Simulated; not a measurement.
# Timings for CH4AsO: B3LYP and PBE0

CH4AsO has 7 atoms, and is taken here with a charge of −1 and with spin multiplicity 1. A run at the PBE0-D4/def2-TZVPD level (167 basis functions) finished in 5.5 s, on 1 thread of an Arm Neoverse V2. Every run below took under a minute.

Neighbour distances at the start: As–O 1.72 Å, C–O 1.49 Å, As–H 1.52 to 1.58 Å, C–H 1.12 to 1.13 Å. Geometry optimisation, run with an electronic-structure code. Settings: def2-SVP (80 functions). B3LYP-D4 took 23 s on 1 thread of an Arm Neoverse V1. Result: energy −2351.19779 hartree.

Another geometry was used too. Neighbour distances: As–O 1.74 Å, C–O 1.49 Å, As–H 1.56 Å, C–H 1.11 Å. Single point with forces, computed with an electronic-structure code. Settings: def2-TZVPD (167 functions). PBE0-D4 took 5.5 s on 1 thread of an Arm Neoverse V2. Result: energy −2351.17149 hartree.

The PBE0-D4/def2-TZVPD run was launched with `dft run input.yaml --threads 1 --pin off --max-ram 2560MiB --backend cpu --events-out ev --progress --plain --runs-dir out`.

Times are wall-clock times, each measured once on a host shared with other jobs, which makes it rough. The program was a development build of December 2026, and later builds may differ in speed. Unless noted, its times include a search for a lower state from other starts. Results belong to these settings; their convergence is not shown here.
